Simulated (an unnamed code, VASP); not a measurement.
# What PBE and r²SCAN cost for NiF3

The system is a crystal of composition NiF3. A run at the r²SCAN level (8 atoms, 5×5×5 k mesh) took 12 min in VASP, with 1 MPI rank on an Intel Xeon (Emerald Rapids).

Starting cell: 8 atoms, space group R-3c, edges of 5.107 Å, angles of 55.6°, 10.58 Å³ per atom. Relaxation of cell and atoms, computed with the unnamed code. Further output: populations. Settings: plane waves to 420 eV with PAW; a 6×6×6 k mesh; spin-polarised; PBE. Result: relaxed volume 11.31 Å³/atom, no gap, net moment 2.00 μB.

Another cell: 8 atoms, space group R-3c, edges of 4.817, 4.817 and 5.142 Å, angles of 62.1°, 117.9° and 120°, 10.86 Å³ per atom. Single point with forces, stress, populations and fields on a grid, computed with VASP 6.6.1. Settings: plane waves to 660 eV with PAW (F, Ni); a 5×5×5 k mesh; spin-polarised. r²SCAN took 12 min with 1 MPI rank on an Intel Xeon (Emerald Rapids). Result: gap 0.09 eV, pressure −1.8 GPa, net moment 2.01 μB.

The time of r²SCAN includes a first step with PBE, which took 2.9 min.

Each step of the r²SCAN run was launched with `mpirun -np 1 vasp_std > vasp.out`.

Times are wall-clock times, each measured once on a shared host, where other jobs can slow it. The unnamed code was a development build of December 2026. Gaps are read on the k mesh, which can miss the band edges. Results belong to these settings; their convergence is not shown here.
